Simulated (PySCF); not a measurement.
C13H22: results and run times by method

C13H22 (SMILES C=C(C)C12C(C)C1CCC2C(C)C) has 35 atoms, and is taken here as neutral and with spin multiplicity 1. An NMR calculation at the PBE0/pcSseg-1 level (331 basis functions) finished in 2.1 min in PySCF, on 2 threads of an Intel Xeon Platinum 8488C (Sapphire Rapids). Every run below took under five minutes.

Neighbour distances: C–C 1.34 to 1.54 Å, C–H 1.09 to 1.11 Å. NMR calculations, computed with PySCF 2.14.0 (with in-house routines). Settings: pcSseg-1 (331 functions); density fitting. Each one ran with 2 threads of an Intel Xeon Platinum 8488C (Sapphire Rapids).

Method   Mean C shielding (ppm)  Mean H shielding (ppm)  HOMO–LUMO gap (eV)  Wall time
PBE0     136.7                   29.57                   7.05                2.1 min
ωB97X-D  137.0                   29.72                   10.66               2.5 min

No cost ratio is given, since the runs differ in settings.

Times are wall-clock times, each measured once on a shared host, where other jobs can slow it. Results belong to these settings; their convergence is not shown here.
